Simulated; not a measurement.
# CHAlFSi at 2 levels of theory: results, times and hardware

CHAlFSi (SMILES C#[Si][Al+][F]) has 5 atoms, and is taken here with a charge of +1 and with spin multiplicity 3, which need not be its ground state. A run at the r²SCAN-D4/def2-SVP level (69 basis functions) finished in 15 s, on 1 thread of an AMD EPYC (Zen 3).

Neighbour distances: Al–Si 2.57 Å, Al–F 1.64 Å, Si–C 1.75 Å, C–H 1.08 Å. Single points, computed with an electronic-structure code. Settings: unrestricted. Each run used 1 thread of an AMD EPYC (Zen 3).

| Method | Basis | Energy (hartree) | Wall time | Notes |
| --- | --- | --- | --- | --- |
| r²SCAN-D4 | def2-SVP (69 functions) | −669.65967 | 15 s | no search from other starts |
| HF | STO-3G (29 functions) | −660.32938 | 4.5 s |  |

No cost ratio is given, since the runs differ in settings. ⟨S²⟩ of the unrestricted determinant reaches 2.75, against 2.00 for a pure spin state.

The r²SCAN-D4/def2-SVP run was launched with `dft run input.yaml --threads 1 --pin off --max-ram 2610MiB --events-out events.jsonl --progress --plain --runs-dir runs`.

Each time is the wall time of a single run on a shared host, where other jobs can slow it. The program was a development build of December 2026, and later builds may differ in speed. Unless noted, its times include a search for a lower state from other starts. The results hold for the settings shown, and need not be converged.
